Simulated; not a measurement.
# C3H5F2 at 2 levels of theory: results, times and hardware

C3H5F2 (SMILES [CH2]CC(F)F) has 10 atoms, and is taken here as neutral and with spin multiplicity 4, which need not be its ground state. A run at the r²SCAN0-D4/aug-cc-pVTZ level (345 basis functions) took 3.0 min, on 4 threads of an AMD EPYC 7B13 (Zen 3). Every run below took under five minutes.

Neighbour distances: C–F 1.36 Å, C–C 1.48 to 1.51 Å, C–H 1.08 to 1.10 Å. Single points with forces, run with an electronic-structure code. Settings: unrestricted. Each one ran with 4 threads of an AMD EPYC 7B13 (Zen 3).
- r²SCAN (cc-pVDZ, 95 functions): 8.5 s; energy −316.46850 hartree, dipole 2.31 D
- r²SCAN0-D4 (aug-cc-pVTZ, 345 functions): 3.0 min; energy −316.56668 hartree, dipole 6.72 D

No ratio is drawn from the two times, since the runs differ in settings.

The r²SCAN0-D4/aug-cc-pVTZ run was launched with `dft run in.yaml --threads 4 --pin off --events-out ev --progress --plain --max-ram 10444MiB`.

Each time is the wall time of a single run on a host shared with other jobs, which makes it rough. The program was a development build of December 2026, and later builds may differ in speed. Unless noted, its times include a search for a lower state from other starts. The results hold for the settings shown, and need not be converged.
